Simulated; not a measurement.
# Cr2B2: results and run times by method

Cr2B2 has 4 atoms, and is taken here with a charge of −1 and with spin multiplicity 2. A run at the PBE0-D4/def2-TZVPD level (170 basis functions) needed 12 s, on 4 threads of an Arm Neoverse V1, building on an earlier run. Every run below took under a minute.

Neighbour distances: Cr–Cr 1.86 Å, Cr–B 1.96 Å, B–B 1.60 Å. Single points, computed with an electronic-structure code. Settings: def2-TZVPD (170 functions); unrestricted; no search from other starts; started from an earlier run. Hardware for each run: 4 threads of an Arm Neoverse V1.
- PBE-D4: 25 s; energy −2138.01313 hartree
- r²SCAN-D4: 31 s; energy −2138.42188 hartree
- PBE0-D4: 12 s; energy −2137.96531 hartree

No ratio to PBE-D4 is drawn for r²SCAN-D4 or PBE0-D4, because of a start from an earlier run. The highest filled level lies above zero in at least one run, where the extra charge is then held only by the finite basis. ⟨S²⟩ of the unrestricted determinant reaches 3.68, against 0.75 for a pure spin state.

The PBE0-D4 run was launched with `dft run in.yaml --threads 4 --pin off --events-out ev --progress --plain --max-ram 3916MiB`.

Each time is the wall time of a single run on a shared host, where other jobs can slow it. The program was a development build of December 2026, and later builds may differ in speed. Results belong to these settings; their convergence is not shown here.
